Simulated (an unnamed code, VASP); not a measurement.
# The cost of calculations on Cs2AuBiBr6

The system is a crystal of composition Cs2AuBiBr6. A run at the PBE0 level (10 atoms, 2×2×2 k mesh) needed 7.1 min in VASP, with 1 MPI rank on an Intel Xeon 6975P-C (Granite Rapids).

Cell: 10 atoms, space group Fm-3m, edges of 7.891 Å, angles of 60°, 34.75 Å³ per atom. Single point with forces and stress, run with VASP 6.6.1. Settings: plane waves to 400 eV with PAW (Au, Bi_d, Br, Cs_sv); a 2×2×2 k mesh; no spin polarisation. PBE0 (PRECFOCK = Fast) took 7.1 min with 1 MPI rank on an Intel Xeon 6975P-C (Granite Rapids). Result: gap 1.61 eV, pressure 2.0 GPa, largest force 0.177 eV/Å.

The time of PBE0 includes a first step with PBE, which took 42 s. A busy host probably lengthened the run of PBE0.

Another cell: 10 atoms, space group Fm-3m, edges of 8.100 Å, angles of 60°, 37.57 Å³ per atom. Single point with forces, stress, Bader charges and fields on a grid, run with the unnamed code. Settings: plane waves to 420 eV with PAW; a 4×4×4 k mesh; no spin polarisation. PBE result: gap 0.25 eV, pressure 0.0 GPa, largest force 0.033 eV/Å.

Each step of the PBE0 run was launched with `mpirun -np 1 vasp_std > vasp.out`.

Times are wall-clock times, each measured once on a host shared with other jobs, which makes it rough. Gaps are read on the k mesh, which can miss the band edges. Results belong to these settings; their convergence is not shown here.
